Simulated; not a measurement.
# How long does CCSD(T) take for CH3AgSi?

CH3AgSi (SMILES C[Si][Ag]) has 6 atoms, and is taken here as neutral and with spin multiplicity 1. A run at the CCSD(T)/def2-TZVP level (126 basis functions) finished in 21 s, on 2 threads of an Intel Xeon at 2.7 GHz. Every run below took under a minute.

Neighbour distances: Ag–Si 2.44 Å, Si–C 1.91 Å, C–H 1.09 to 1.10 Å. Single points, computed with an electronic-structure code. Settings: core potential. Each run used 2 threads of an Intel Xeon at 2.7 GHz.

| Method | Basis | Energy (hartree) | Correlation energy (hartree) | HOMO–LUMO gap (eV) | Dipole (D) | Wall time | Notes |
| --- | --- | --- | --- | --- | --- | --- | --- |
| PBE0 | def2-TZVPD (147 functions) | −476.19289 | – | 2.64 | 1.29 | 2.8 s | also forces |
| CCSD(T) | def2-TZVP (126 functions) | −475.41276 | −0.79157 | – | – | 21 s | 6 frozen orbitals |

No ratio is drawn from the two times, since the runs differ in settings.

Another geometry was used too. Neighbour distances: Ag–Si 2.40 Å, Si–C 1.95 Å, C–H 1.09 Å. Single point, computed with an electronic-structure code. Settings: def2-SVP (78 functions); no search from other starts; core potential. r²SCAN-D4 took 1.1 s on 2 threads of an Intel Xeon at 2.7 GHz. Result: energy −476.18471 hartree.

The CCSD(T)/def2-TZVP run was launched with `dft run input.yaml --threads 2 --pin off --max-ram 4350MiB --events-out events.jsonl --progress --plain --runs-dir runs`.

Each time is the wall time of a single run on a shared host, where other jobs can slow it. The program was a development build of December 2026, and later builds may differ in speed. Unless noted, its times include a search for a lower state from other starts. Results belong to these settings; their convergence is not shown here.
